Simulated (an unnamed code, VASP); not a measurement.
# How long does r²SCAN take for Ce7?

The system is a slab of composition Ce7. A run at the r²SCAN level (7 atoms, 14×14×1 k mesh) took 4.1 min in the unnamed code, on 2 threads of an Intel Xeon at 2.3 GHz.

Starting cell: 7 atoms, edges of 3.235, 3.235 and 35.850 Å, angles of 90°, 90° and 60°. Relaxation of the atoms, computed with VASP 6.6.1. Settings: plane waves to 450 eV with PAW (Ce); a 15×15×1 k mesh; no spin polarisation; PBEsol. Result: no gap.

Another structure of this composition: 7 atoms, edges of 3.293, 3.293 and 36.132 Å, angles of 90°, 90° and 60°. Single point with forces, computed with the unnamed code. Settings: plane waves to 500 eV with PAW; a 14×14×1 k mesh; no spin polarisation. r²SCAN took 4.1 min on 2 threads of an Intel Xeon at 2.3 GHz. Result: no gap, largest force 0.087 eV/Å.

The r²SCAN run was launched with `dft run input.yaml --threads 2 --pin off --max-ram 4096MiB --backend cpu --events-out ev --progress --plain --runs-dir out`.

Each time is the wall time of a single run on a host shared with other jobs, which makes it rough. The times of the unnamed code are those of a development build of December 2026. Results belong to these settings; their convergence is not shown here.
